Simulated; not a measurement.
What HF and r²SCAN cost for AlSiH2OCl

AlSiH2OCl (SMILES O=[Si+][AlH2-][Cl]) has 6 atoms, and is taken here as neutral and with spin multiplicity 1. A run at the r²SCAN-D4/def2-SVP level (78 basis functions) finished in 4.2 s, on 1 thread of an Arm Neoverse N1.

Neighbour distances: Al–Cl 2.03 Å, Al–Si 2.53 Å, Si–O 1.50 Å, Al–H 1.57 Å. Single points, computed with an electronic-structure code. Each one ran with 1 thread of an Arm Neoverse N1.

Method     Basis                    Energy (hartree)  HOMO–LUMO gap (eV)  Wall time  Notes
r²SCAN-D4  def2-SVP (78 functions)  −1068.09517       3.45                4.2 s      no search from other starts
HF         STO-3G (34 functions)    −1054.24093       –                   0.34 s

No cost ratio is given, since the runs differ in settings.

The r²SCAN-D4/def2-SVP run was launched with:
    dft run input.yaml --threads 1 --pin off --max-ram 2610MiB --events-out events.jsonl --progress --plain --runs-dir runs

Each time is the wall time of a single run on a shared host, where other jobs can slow it. The program was a development build of December 2026, and later builds may differ in speed. Unless noted, its times include a search for a lower state from other starts. The results hold for the settings shown, and need not be converged.
